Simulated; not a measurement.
# Co2CdN2 at 2 levels of theory: results, times and hardware

The system is a crystal of composition Co2CdN2. A run at the r²SCAN level (5 atoms, 14×14×4 k mesh) finished in 48 s, on 1 thread of an Intel Xeon at 2.8 GHz (Skylake/Cascade Lake). Every run below took under a minute.

Cell: 5 atoms, space group C2/m, edges of 3.065, 3.065 and 8.517 Å, angles of 101.2°, 101.2° and 60°, 13.51 Å³ per atom. Single points with forces and stress, run with an electronic-structure code. Settings: a 14×14×4 k mesh; no spin polarisation. Each run used 1 thread of an Intel Xeon at 2.8 GHz (Skylake/Cascade Lake).
- PBE (plane waves to 420 eV with PAW; also populations and fields on a grid): 28 s; no gap, pressure −0.9 GPa, largest force 0.082 eV/Å
- r²SCAN (plane waves to 500 eV with PAW): 48 s; no gap, pressure −5.5 GPa, largest force 0.335 eV/Å

No ratio is drawn from the two times, since the runs differ in settings.

The r²SCAN run was launched with `dft run input.yaml --threads 1 --pin off --max-ram 2560MiB --backend cpu --events-out ev --progress --plain --runs-dir out`.

Each time is the wall time of a single run on a shared host, where other jobs can slow it. The program was a development build of December 2026, and later builds may differ in speed. The results hold for the settings shown, and need not be converged.
